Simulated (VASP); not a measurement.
How long does r²SCAN take for RuSi6?

The system is a crystal of composition RuSi6. A run at the r²SCAN level (7 atoms, 8×8×8 k mesh) finished in 11 min in VASP, with 1 MPI rank on an Intel Xeon (Emerald Rapids).

Cell: 7 atoms, space group Fmm2, edges of 5.907, 4.549 and 6.365 Å, angles of 63°, 43.3° and 73.7°, 14.88 Å³ per atom. Single points with forces and stress, run with VASP 6.6.1. Settings: an 8×8×8 k mesh; no spin polarisation.

Method  Basis                    Gap (eV)  Pressure (GPa)  Largest force (eV/Å)  Wall time  Hardware
PBE     PAW (Ru_pv, Si), 520 eV  none      −0.1            0.007                 5.1 min    1 MPI rank, Intel Xeon Platinum 8488C (Sapphire Rapids)
r²SCAN  PAW (Ru_pv, Si), 550 eV  none      −2.6            0.075                 11 min     1 MPI rank, Intel Xeon (Emerald Rapids)

No ratio is drawn from the two times, since the runs differ in hardware and settings. The time of r²SCAN includes a first step with PBE, which took 2.8 min.

Each step of the r²SCAN run was launched with:
    mpirun -np 1 vasp_std > vasp.out

Each time is the wall time of a single run on a host shared with other jobs, which makes it rough. The results hold for the settings shown, and need not be converged.
